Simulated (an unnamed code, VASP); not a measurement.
# Al2Te3: results and run times by method

The system is a crystal of composition Al2Te3. A relaxation of cell and atoms at the r²SCAN+rVV10 level (5 atoms, 6×6×6 k mesh) finished in 1.7 min in the unnamed code, on 2 threads of an Arm Neoverse V1.

Starting cell: 5 atoms, space group R-3m, edges of 9.796 Å, angles of 23.6°, 26.39 Å³ per atom. Relaxation of cell and atoms, run with the unnamed code. Settings: plane waves to 500 eV with PAW; a 6×6×6 k mesh; no spin polarisation. r²SCAN+rVV10 took 1.7 min on 2 threads of an Arm Neoverse V1. Result: relaxed volume 27.29 Å³/atom, no gap.

Another cell: 10 atoms, edges of 20.421, 10.182 and 10.219 Å, angles of 22.5°, 23° and 22.5°, 27.68 Å³ per atom. Single point with forces, stress and fields on a grid, run with VASP 6.6.1. Settings: plane waves to 500 eV with PAW (Al, Te); a 4×6×6 k mesh; no spin polarisation; PBEsol. Result: gap 0.03 eV, pressure 0.2 GPa, largest force 0.035 eV/Å.

The r²SCAN+rVV10 run was launched with `dft run input.yaml --threads 2 --pin off --max-ram 2211MiB --backend cpu --events-out ev --progress --plain --runs-dir out`.

Each time is the wall time of a single run on a shared host, where other jobs can slow it. The unnamed code was a development build of December 2026, and later builds may differ in speed. Gaps are read on the k mesh, which can miss the band edges. Results belong to these settings; their convergence is not shown here.
